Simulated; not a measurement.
C3H5BS: results and run times by method

C3H5BS (SMILES BC1=C(S)C1) has 10 atoms, and is taken here as neutral and with spin multiplicity 1. A run at the CCSD(T)/def2-TZVPP level (236 basis functions) took 9.6 min, on 2 threads of an Arm Neoverse V1. Every run below took under ten minutes.

Neighbour distances include: C–S 1.68 Å, C–C 1.32 to 1.52 Å, B–C 1.50 Å, S–H 1.35 Å. Single points, computed with an electronic-structure code. Each one ran with 2 threads of an Arm Neoverse V1.

Method     Basis                       Energy (hartree)  Correlation energy (hartree)  HOMO–LUMO gap (eV)  Dipole (D)  Wall time  Notes
LDA        def2-TZVPP (236 functions)  −537.58251        –                             2.93                –           2.6 s
revPBE-D4  def2-TZVPP (236 functions)  −540.25065        –                             3.05                –           3.6 s
B97M-V     def2-TZVPP (236 functions)  −540.25109        –                             3.43                –           15 s
r²SCAN-D4  def2-TZVPP (236 functions)  −540.21815        –                             3.37                1.90        8.5 s      also forces
BHLYP-D4   def2-TZVPP (236 functions)  −540.25001        –                             6.66                –           5.5 s
HSE06-D4   def2-TZVPP (236 functions)  −540.00324        –                             4.06                –           6.0 s
PBE0-D4    def2-TZVPP (236 functions)  −540.01977        –                             4.82                –           4.9 s
B2PLYP     def2-TZVPP (236 functions)  −540.07000        –                             –                   –           10 s       9 frozen orbitals
MP2        def2-QZVPP (448 functions)  −539.51088        −0.80301                      –                   –           35 s       9 frozen orbitals
RPA@PBE    def2-TZVPP (236 functions)  −539.89656        −1.26000                      –                   –           11 s       9 frozen orbitals
CCSD(T)    def2-TZVPP (236 functions)  −539.52248        −0.83190                      –                   –           9.6 min    9 frozen orbitals

With matching settings and hardware, B2PLYP/def2-TZVPP took about 3.9 times as long as LDA/def2-TZVPP, RPA@PBE/def2-TZVPP about 4.3 times and CCSD(T)/def2-TZVPP about 220 times. No ratio to LDA/def2-TZVPP is drawn for r²SCAN-D4/def2-TZVPP or MP2/def2-QZVPP, since the runs differ in settings.

The CCSD(T)/def2-TZVPP run was launched with:
    dft run in.yaml --threads 2 --pin off --events-out ev --progress --plain --max-ram 4352MiB

Each time is the wall time of a single run on a shared host, where other jobs can slow it. The program was a development build of December 2026, and later builds may differ in speed. Unless noted, its times include a search for a lower state from other starts. The results hold for the settings shown, and need not be converged.
